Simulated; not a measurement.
How long does CCSD(T) take for C3H4FNO?

C3H4FNO (SMILES N=C(O)C=CF) has 10 atoms, and is taken here as neutral and with spin multiplicity 1. A run at the CCSD(T)/def2-TZVPP level (242 basis functions) needed 45 s, on 4 threads of an Intel Xeon 6975P-C (Granite Rapids). Every run below took under a minute.

Neighbour distances include: C–F 1.33 Å, C–O 1.35 Å, C–N 1.26 Å, C–C 1.32 to 1.47 Å. Single points, run with an electronic-structure code. Each run used 4 threads of an Intel Xeon 6975P-C (Granite Rapids).

Method     Basis                       Energy (hartree)  Correlation energy (hartree)  HOMO–LUMO gap (eV)  Dipole (D)  Wall time  Notes
PBE-D4     def2-TZVPP (242 functions)  −346.28710        –                             4.22                2.12        1.3 s      also forces
r²SCAN-D4  def2-TZVPP (242 functions)  −346.48818        –                             4.59                2.20        2.0 s      also forces
PBE0-D4    def2-TZVPP (242 functions)  −346.28942        –                             6.40                –           1.4 s
ωB97M-V    def2-TZVPP (242 functions)  −346.55236        –                             10.82               2.26        4.9 s      also forces
ωB97X-V    def2-TZVPP (242 functions)  −346.54781        –                             10.98               –           3.5 s
B2PLYP     def2-TZVPP (242 functions)  −346.41645        –                             –                   –           3.2 s      6 frozen orbitals
MP2        def2-QZVPP (462 functions)  −346.05650        −1.24404                      –                   –           14 s       6 frozen orbitals
CCSD(T)    def2-TZVPP (242 functions)  −346.02273        −1.22557                      –                   –           45 s       6 frozen orbitals

At the same numerical settings on the same kind of machine, r²SCAN-D4/def2-TZVPP took about 1.6 times as long as PBE-D4/def2-TZVPP, and ωB97M-V/def2-TZVPP about 3.7 times. No ratio to PBE-D4/def2-TZVPP is drawn for the other higher levels, since the runs differ in settings.

The CCSD(T)/def2-TZVPP run was launched with:
    dft run in.yaml --threads 4 --pin off --events-out ev --progress --plain --max-ram 10444MiB

Times are wall-clock times, each measured once on a host shared with other jobs, which makes it rough. The program was a development build of December 2026, and later builds may differ in speed. Unless noted, its times include a search for a lower state from other starts. Results belong to these settings; their convergence is not shown here.
